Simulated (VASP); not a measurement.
# What PBE and r²SCAN cost for Li16PO7

The system is a supercell of composition Li16PO7. A run at the r²SCAN level (24 atoms, 4×4×4 k mesh) took 25 min in VASP, with 4 MPI ranks on an Intel Xeon Platinum 8375C (Ice Lake).

Cell: 24 atoms, edges of 6.520 Å, angles of 60°, 8.16 Å³ per atom. Single points with forces, stress and populations, computed with VASP 6.6.1. Settings: a 4×4×4 k mesh; spin-polarised.

| Method | Basis | Gap (eV) | Pressure (GPa) | Largest force (eV/Å) | Net moment (μB) | Wall time | Hardware | Notes |
| --- | --- | --- | --- | --- | --- | --- | --- | --- |
| PBE | PAW (Li_sv, O, P), 520 eV | none | – | 0.037 | 1.00 | 11 min | 1 MPI rank, AMD EPYC (Zen 5) | also fields on a grid |
| r²SCAN | PAW (Li_sv, O, P), 720 eV | none | 9.0 | 0.084 | 1.00 | 25 min | 4 MPI ranks, Intel Xeon Platinum 8375C (Ice Lake) | also field gradients |

No cost ratio is given, since the runs differ in hardware and settings. The time of r²SCAN includes a first step with PBE, which took 5.0 min.

Each step of the r²SCAN run was launched with `mpirun -np 4 vasp_std > vasp.out`.

Times are wall-clock times, each measured once on a host shared with other jobs, which makes it rough. The results hold for the settings shown, and need not be converged.
